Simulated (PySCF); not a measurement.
# C2H12O2SSi3 at 2 levels of theory: results, times and hardware

C2H12O2SSi3 (SMILES CS(=O)(=O)C([SiH3])([SiH3])[SiH3]) has 20 atoms, and is taken here as neutral and with spin multiplicity 1. An NMR calculation at the PBE0/pcSseg-1 level (224 basis functions) needed 88 s in PySCF, on 1 thread of an Arm Neoverse N1. Every run below took under five minutes.

Neighbour distances include: S–O 1.46 to 1.47 Å, C–S 1.78 to 1.79 Å, Si–C 1.90 to 1.92 Å, Si–H 1.49 to 1.50 Å. NMR calculations, run with PySCF 2.14.0 (with in-house routines). Settings: pcSseg-1 (224 functions); density fitting. Each run used 1 thread of an Arm Neoverse N1.

| Method | Mean C shielding (ppm) | Mean H shielding (ppm) | HOMO–LUMO gap (eV) | Wall time | Notes |
| --- | --- | --- | --- | --- | --- |
| PBE0 | 147.6 | 27.42 | 8.53 | 88 s | continuum solvent, tetrahydrofuran |
| ωB97X-D | 147.8 | 27.68 | 11.87 | 1.9 min |  |

No cost ratio is given, since the runs differ in settings.

Times are wall-clock times, each measured once on a host shared with other jobs, which makes it rough. Results belong to these settings; their convergence is not shown here.
